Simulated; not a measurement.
# How long does CCSD(T) take for C4H9NS?

C4H9NS (SMILES NC1(S)CCC1) has 15 atoms, and is taken here as neutral and with spin multiplicity 1. A run at the CCSD(T)/def2-SVP level (133 basis functions) took 50 s, on 2 threads of an Intel Xeon at 2.5 GHz (Skylake/Cascade Lake).

Neighbour distances include: C–S 1.82 Å, C–N 1.44 Å, C–C 1.54 to 1.56 Å, S–H 1.35 Å. Single points, computed with an electronic-structure code. Each run used 2 threads of an Intel Xeon at 2.5 GHz (Skylake/Cascade Lake).

| Method | Basis | Energy (hartree) | Correlation energy (hartree) | Wall time | Notes |
| --- | --- | --- | --- | --- | --- |
| MP2 | def2-TZVPP (323 functions) | −609.82137 | −1.07638 | 32 s | 10 frozen orbitals |
| CCSD(T) | def2-SVP (133 functions) | −609.33676 | −0.96392 | 50 s | 10 frozen orbitals |

No ratio is drawn from the two times, since the runs differ in settings.

Another geometry was used too. Neighbour distances include: C–S 1.84 Å, C–N 1.43 Å, C–C 1.54 to 1.55 Å, S–H 1.33 Å. Single point, run with an electronic-structure code. Settings: def2-SVP (133 functions); no search from other starts. r²SCAN-D4 took 5.4 s on 2 threads of an Intel Xeon at 2.5 GHz (Skylake/Cascade Lake). Result: energy −610.31763 hartree, HOMO–LUMO gap 5.72 eV.

The CCSD(T)/def2-SVP run was launched with `dft run input.yaml --threads 2 --pin off --max-ram 5220MiB --events-out events.jsonl --progress --plain --runs-dir runs`.

Each time is the wall time of a single run on a shared host, where other jobs can slow it. The times of the program are those of a development build of December 2026. Unless noted, its times include a search for a lower state from other starts. Results belong to these settings; their convergence is not shown here.
